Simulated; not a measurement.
ThIr2 at 4 levels of theory: results, times and hardware

The system is a crystal of composition ThIr2. A run at the HSE06 level (6 atoms, 6×6×6 k mesh) needed 13 min, on 2 threads of an AMD EPYC 7R13 (Zen 3).

Cell: 6 atoms, space group Fd-3m, edges of 5.450 Å, angles of 60°, 19.08 Å³ per atom. Single points with forces, stress and populations, computed with an electronic-structure code. Settings: an 8×8×8 k mesh; no spin polarisation. Each one ran with 4 threads of an Arm Neoverse V1.

Method  Basis        Gap (eV)  Pressure (GPa)  Wall time  Notes
LDA     PAW, 420 eV  none      −11.0           4.6 s
PBEsol  PAW, 420 eV  none      −7.4            4.6 s
r²SCAN  PAW, 500 eV  none      −2.8            11 s       also fields on a grid

No ratio to LDA is drawn for r²SCAN, since the runs differ in settings.

Another cell: 6 atoms, space group Fd-3m, edges of 5.408 Å, angles of 60°, 18.64 Å³ per atom. Single point with forces, stress, bands on a path, DOS, Bader charges, populations and fields on a grid, computed with an electronic-structure code. Settings: plane waves to 420 eV with PAW; a 6×6×6 k mesh; no spin polarisation. HSE06 took 13 min on 2 threads of an AMD EPYC 7R13 (Zen 3). Result: no gap, pressure −0.5 GPa.

The HSE06 run was launched with:
    dft run input.yaml --threads 2 --pin off --max-ram 5120MiB --backend cpu --events-out ev --progress --plain --runs-dir out

Each time is the wall time of a single run on a shared host, where other jobs can slow it. The program was a development build of December 2026, and later builds may differ in speed. The results hold for the settings shown, and need not be converged.
